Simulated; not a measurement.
# Timings for GeH4F2: PBE and PBE0

GeH4F2 has 7 atoms, and is taken here as neutral and with spin multiplicity 1. A geometry optimisation at the PBE0-D4/def2-SVP level (80 basis functions) took 51 s, on 1 thread of an Arm Neoverse V2.

Neighbour distances at the start: Ge–F 1.71 to 1.73 Å, Ge–H 1.53 Å, H–H 0.72 Å. No bond of normal length joins GeH2F2 and H2, which come within 2.13 Å. Geometry optimisation, run with an electronic-structure code. Settings: def2-SVP (80 functions). PBE0-D4 took 51 s on 1 thread of an Arm Neoverse V2. Result: energy −2278.24584 hartree, dipole 2.70 D.

Neighbour distances at the start: Ge–F 1.72 to 1.75 Å, Ge–H 1.54 Å, H–H 0.72 Å. No bond of normal length joins GeH2F2 and H2, which come within 2.13 Å. Geometry optimisation, computed with an electronic-structure code. Settings: def2-SVP (80 functions). PBE-D4 took 13 s on 1 thread of an Intel Xeon Platinum 8488C (Sapphire Rapids). Result: energy −2278.18815 hartree, dipole 2.34 D.

The PBE0-D4 run was launched with `dft run input.yaml --threads 1 --pin off --max-ram 2048MiB --backend cpu --events-out ev --progress --plain --runs-dir out`.

Times are wall-clock times, each measured once on a shared host, where other jobs can slow it. The times of the program are those of a development build of December 2026. Unless noted, its times include a search for a lower state from other starts. The results hold for the settings shown, and need not be converged.
